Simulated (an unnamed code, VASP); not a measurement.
# How long does r²SCAN take for Ca2ZrN2?

The system is a crystal of composition Ca2ZrN2. A run at the r²SCAN level (5 atoms, 12×12×12 k mesh) needed 1.8 min in the unnamed code, on 1 thread of an Intel Xeon at 2.5 GHz (Skylake/Cascade Lake).

Starting cell: 5 atoms, space group Immm, edges of 5.103 Å, angles of 133.5°, 117.6° and 81.3°, 16.49 Å³ per atom. Relaxation of cell and atoms, run with VASP 6.6.1. Settings: plane waves to 520 eV with PAW (Ca_sv, N, Zr_sv); a 4×4×4 k mesh; no spin polarisation; PBE. Result: relaxed volume 17.46 Å³/atom, gap 0.47 eV.

Another cell: 5 atoms, space group Immm, edges of 5.984 Å, angles of 148.1°, 129.4° and 61.1°, 17.36 Å³ per atom. Single point with forces and stress, computed with the unnamed code. Settings: plane waves to 500 eV with PAW; a 12×12×12 k mesh; no spin polarisation. r²SCAN took 1.8 min on 1 thread of an Intel Xeon at 2.5 GHz (Skylake/Cascade Lake). Result: no gap, pressure −0.9 GPa, largest force 0.026 eV/Å.

The r²SCAN run was launched with `dft run input.yaml --threads 1 --pin off --max-ram 2560MiB --backend cpu --events-out ev --progress --plain --runs-dir out`.

Times are wall-clock times, each measured once on a shared host, where other jobs can slow it. The unnamed code was a development build of December 2026, and later builds may differ in speed. Gaps are read on the k mesh, which can miss the band edges. The results hold for the settings shown, and need not be converged.
